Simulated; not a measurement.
# Si4NH11 at 8 levels of theory: results, times and hardware

Si4NH11 has 16 atoms, and is taken here with a charge of +1 and with spin multiplicity 2. A run at the CCSD(T)/def2-TZVPP level (353 basis functions) finished in 2.2 min, on one NVIDIA H100 GPU and 2 threads of an AMD EPYC 7R13 (Zen 3).

Neighbour distances: Si–Si 2.34 Å, Si–N 1.73 Å, Si–H 1.49 Å, N–H 1.01 Å. Single points, run with an electronic-structure code. Settings: unrestricted. Each run used one NVIDIA H100 GPU and 2 threads of an AMD EPYC 7R13 (Zen 3).

| Method | Basis | Energy (hartree) | Correlation energy (hartree) | Wall time | Notes |
| --- | --- | --- | --- | --- | --- |
| PBE-D4 | def2-TZVPP (353 functions) | −1218.43162 | – | 16 s |  |
| r²SCAN-D4 | def2-TZVPP (353 functions) | −1218.96591 | – | 15 s |  |
| B3LYP-D4 | def2-TZVPP (353 functions) | −1219.21765 | – | 14 s |  |
| PBE0-D4 | def2-TZVPP (353 functions) | −1218.54870 | – | 12 s |  |
| ωB97M-V | def2-TZVPP (353 functions) | −1218.95013 | – | 23 s |  |
| B2PLYP | def2-TZVPP (353 functions) | −1218.55239 | – | 19 s | 21 frozen orbitals |
| MP2 | def2-QZVPP (667 functions) | −1217.13841 | −0.71736 | 26 s | 21 frozen orbitals |
| CCSD(T) | def2-TZVPP (353 functions) | −1217.18466 | −0.80305 | 2.2 min | 21 frozen orbitals |

No ratio to PBE-D4/def2-TZVPP is drawn for the higher levels, because of different settings or searches for a lower state.

The CCSD(T)/def2-TZVPP run was launched with `dft run in.yaml --threads 2 --pin off --events-out ev --progress --plain --max-ram 32768MiB --backend cuda --devices 0, --max-vram 18GiB`.

Each time is the wall time of a single run on a shared host, where other jobs can slow it. Other jobs may have used the GPU too. The program was a development build of December 2026, and later builds may differ in speed. Unless noted, its times include a search for a lower state from other starts. Results belong to these settings; their convergence is not shown here.
